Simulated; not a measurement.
# What r²SCAN and CCSD(T) cost for C4H4BrClO

C4H4BrClO (SMILES CC(=O)C=C(Cl)Br) has 11 atoms, and is taken here as neutral and with spin multiplicity 1. A run at the CCSD(T)/def2-SVP level (140 basis functions) needed 39 s, on 4 threads of an Arm Neoverse V1.

Neighbour distances include: C–Br 1.88 Å, C–Cl 1.74 Å, C–O 1.21 Å, C–C 1.35 to 1.52 Å. Single points, run with an electronic-structure code. Each run used 4 threads of an Arm Neoverse V1.
- MP2 (def2-TZVPP, 301 functions; 19 frozen orbitals): 12 s; energy −3261.98025 hartree, correlation energy −1.34058 hartree
- CCSD(T) (def2-SVP, 140 functions; 19 frozen orbitals): 39 s; energy −3261.06003 hartree, correlation energy −1.15924 hartree

No ratio is drawn from the two times, since the runs differ in settings.

Another geometry was used too. Neighbour distances include: C–Br 1.89 Å, C–Cl 1.72 Å, C–O 1.21 Å, C–C 1.33 to 1.50 Å. Single point, run with an electronic-structure code. Settings: def2-SVP (140 functions); no search from other starts. r²SCAN-D4 took 2.4 s on 4 threads of an Arm Neoverse V1. Result: energy −3263.58945 hartree.

The CCSD(T)/def2-SVP run was launched with `dft run input.yaml --threads 4 --pin off --max-ram 7830MiB --events-out events.jsonl --progress --plain --runs-dir runs`.

Each time is the wall time of a single run on a host shared with other jobs, which makes it rough. The times of the program are those of a development build of December 2026. Unless noted, its times include a search for a lower state from other starts. The results hold for the settings shown, and need not be converged.
